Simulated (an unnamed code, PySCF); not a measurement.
C5H9BO2 at 3 levels of theory: results, times and hardware

C5H9BO2 (SMILES CCCC#CB(O)O) has 17 atoms, and is taken here as neutral and with spin multiplicity 1.

Neighbour distances include: B–O 1.36 Å, C–C 1.20 to 1.53 Å, B–C 1.53 Å, O–H 0.96 Å. Single points, run with the unnamed code. Each run used 2 threads of an Intel Xeon at 2.7 GHz.

Method     Basis                     Energy (hartree)  Wall time  Notes
r²SCAN-D4  def2-SVP (157 functions)  −370.82060        2.8 s      no search from other starts
HF         STO-3G (49 functions)     −364.37885        0.57 s

No ratio is drawn from the two times, since the runs differ in settings.

Another geometry was used too. Neighbour distances include: B–O 1.35 to 1.37 Å, C–C 1.21 to 1.53 Å, B–C 1.53 Å, O–H 0.95 to 0.96 Å. TDDFT calculation with polarisability and fields on a grid, computed with PySCF 2.14.0 (with in-house routines). Settings: def2-SVPD (238 functions); density fitting; PBE0 (6 singlets and 2 triplets). Result: lowest singlet excitation 5.58 eV, HOMO–LUMO gap 7.49 eV.

The r²SCAN-D4/def2-SVP run was launched with:
    dft run input.yaml --threads 2 --pin off --max-ram 5220MiB --events-out events.jsonl --progress --plain --runs-dir runs

Times are wall-clock times, each measured once on a shared host, where other jobs can slow it. The times of the unnamed code are those of a development build of December 2026. Unless noted, its times include a search for a lower state from other starts. Results belong to these settings; their convergence is not shown here.
